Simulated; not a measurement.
The cost of calculations on C15H21LaO3S3

C15H21LaO3S3 has 43 atoms, and is taken here as neutral and with spin multiplicity 1. A run at the RPA@PBE/def2-SVP level (443 basis functions) needed 13 s, on one NVIDIA H100 GPU and 2 threads of an AMD EPYC 7R13 (Zen 3), building on an earlier run.

Neighbour distances include: La–S 2.94 to 2.95 Å, La–O 2.37 Å, La–C 3.54 Å, C–S 1.71 Å. Single points, computed with an electronic-structure code. Settings: no search from other starts; core potential; started from an earlier run. Each run used one NVIDIA H100 GPU and 2 threads of an AMD EPYC 7R13 (Zen 3).

Method     Basis                      Energy (hartree)  Correlation energy (hartree)  HOMO–LUMO gap (eV)  Dipole (D)  Wall time  Notes
PBE-D4     def2-TZVP (835 functions)  −2035.22670       –                             2.37                4.25        8.0 s      density fitting; also forces
revPBE-D4  def2-TZVP (835 functions)  −2036.40138       –                             2.39                –           9.5 s      density fitting
r²SCAN-D4  def2-TZVP (835 functions)  −2036.17448       –                             2.65                4.59        9.1 s      density fitting; also forces
HF         def2-TZVP (835 functions)  −2029.14888       –                             9.53                –           4.8 s      density fitting
PBE0-D4    def2-TZVP (835 functions)  −2035.34231       –                             4.02                –           5.5 s      density fitting
B2PLYP     def2-TZVP (835 functions)  −2035.49813       –                             –                   –           9.0 s      33 frozen orbitals; density fitting
MP2        def2-SVP (443 functions)   −2030.99023       −3.13056                      –                   –           7.0 s      33 frozen orbitals
RPA@PBE    def2-SVP (443 functions)   −2032.64134       −4.99933                      –                   –           13 s       33 frozen orbitals

No ratio to PBE-D4/def2-TZVP is drawn for the higher levels, because of different settings or a start from an earlier run.

The RPA@PBE/def2-SVP run was launched with:
    dft run in.yaml --threads 2 --pin off --events-out ev --progress --plain --max-ram 32768MiB --backend cuda --devices 0, --max-vram 18GiB

Each time is the wall time of a single run on a host shared with other jobs, which makes it rough. Other jobs may have used the GPU too. The times of the program are those of a development build of December 2026. Results belong to these settings; their convergence is not shown here.
